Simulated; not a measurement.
# C6H9Br3FeN3: results and run times by method

C6H9Br3FeN3 has 22 atoms, and is taken here with a charge of −1 and with spin multiplicity 3, which need not be its ground state. A run at the PBE0-D4/def2-TZVP level (522 basis functions) finished in 12 s, on one NVIDIA H100 GPU and 2 threads of an AMD EPYC 7R13 (Zen 3). Every run below took under a minute.

Neighbour distances include: Fe–Br 2.38 to 2.43 Å, Fe–N 1.86 to 1.94 Å, C–N 1.17 Å, C–C 1.45 Å. Single points, run with an electronic-structure code. Settings: def2-TZVP (522 functions); unrestricted; no search from other starts; density fitting. Each run used one NVIDIA H100 GPU and 2 threads of an AMD EPYC 7R13 (Zen 3).

| Method | Energy (hartree) | Wall time | Notes |
| --- | --- | --- | --- |
| PBE-D4 | −9382.98008 | 8.0 s | started from an earlier run |
| r²SCAN-D4 | −9384.55402 | 9.5 s | started from an earlier run |
| PBE0-D4 | −9383.23603 | 12 s |  |

No ratio to PBE-D4 is drawn for r²SCAN-D4 or PBE0-D4, because of different settings or a start from an earlier run. The highest filled level lies above zero in at least one run, where the extra charge is then held only by the finite basis.

The PBE0-D4 run was launched with `dft run in.yaml --threads 2 --pin off --events-out ev --progress --plain --max-ram 22528MiB --backend cuda --devices 0, --max-vram 18GiB`.

Each time is the wall time of a single run on a host shared with other jobs, which makes it rough. Other jobs may have used the GPU too. The times of the program are those of a development build of December 2026. The results hold for the settings shown, and need not be converged.
